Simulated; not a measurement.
# Timings for C4H3FO2S: HF and r²SCAN

C4H3FO2S (SMILES Oc1cc(F)sc1O) has 11 atoms, and is taken here as neutral and with spin multiplicity 1. A run at the r²SCAN-D4/def2-SVP level (131 basis functions) finished in 2.2 s, on 4 threads of an Arm Neoverse V1.

Neighbour distances include: C–S 1.73 to 1.74 Å, C–F 1.33 Å, C–O 1.36 Å, C–C 1.35 to 1.42 Å. Single points, computed with an electronic-structure code. Each one ran with 4 threads of an Arm Neoverse V1.

| Method | Basis | Energy (hartree) | Wall time | Notes |
| --- | --- | --- | --- | --- |
| r²SCAN-D4 | def2-SVP (131 functions) | −802.01077 | 2.2 s | no search from other starts |
| HF | STO-3G (47 functions) | −790.21384 | 0.22 s |  |

No ratio is drawn from the two times, since the runs differ in settings.

The r²SCAN-D4/def2-SVP run was launched with `dft run input.yaml --threads 4 --pin off --max-ram 7830MiB --events-out events.jsonl --progress --plain --runs-dir runs`.

Times are wall-clock times, each measured once on a host shared with other jobs, which makes it rough. The times of the program are those of a development build of December 2026. Unless noted, its times include a search for a lower state from other starts. Results belong to these settings; their convergence is not shown here.
